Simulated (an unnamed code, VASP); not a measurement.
# MgBe2Te3 at 4 levels of theory: results, times and hardware

The system is a crystal of composition MgBe2Te3. A run at the HSE06 level (6 atoms, 6×6×2 k mesh) took 3.9 min in the unnamed code, on 4 threads of an Arm Neoverse N1.

Cell: 6 atoms, space group P3m1, edges of 4.162, 4.162 and 10.445 Å, angles of 90°, 90° and 120°, 26.11 Å³ per atom. Single points with forces, stress and bands on a path, run with the unnamed code. Settings: no spin polarisation. Each one ran with 4 threads of an Arm Neoverse N1.

| Method | Basis | k mesh | Gap (eV) | Pressure (GPa) | Largest force (eV/Å) | Wall time | Notes |
| --- | --- | --- | --- | --- | --- | --- | --- |
| PBE | PAW, 420 eV | 12×12×4 | 1.93 | 0.4 | 0.117 | 30 s |  |
| r²SCAN | PAW, 500 eV | 12×12×4 | 2.30 | 0.0 | 0.002 | 39 s |  |
| HSE06 | PAW, 420 eV | 6×6×2 | 2.62 | −0.5 | 0.070 | 3.9 min | also fields on a grid |
| PBE0 | PAW, 420 eV | 6×6×2 | 3.28 | −0.5 | 0.066 | 3.9 min | also fields on a grid |

No ratio to PBE is drawn for r²SCAN, HSE06 or PBE0, since the runs differ in settings.

Starting cell: 6 atoms, space group P3m1, edges of 4.168, 4.168 and 10.489 Å, angles of 90°, 90° and 120°, 26.30 Å³ per atom. Relaxation of cell and atoms, computed with VASP 6.6.1. Settings: plane waves to 600 eV with PAW (Be, Mg, Te); a 6×6×2 k mesh; no spin polarisation. Result: relaxed volume 26.12 Å³/atom, gap 2.30 eV.

The HSE06 run was launched with `dft run input.yaml --threads 4 --pin off --max-ram 5529MiB --backend cpu --events-out ev --progress --plain --runs-dir out`.

Times are wall-clock times, each measured once on a host shared with other jobs, which makes it rough. The unnamed code was a development build of December 2026, and later builds may differ in speed. Gaps are read on the k mesh, which can miss the band edges. The results hold for the settings shown, and need not be converged.
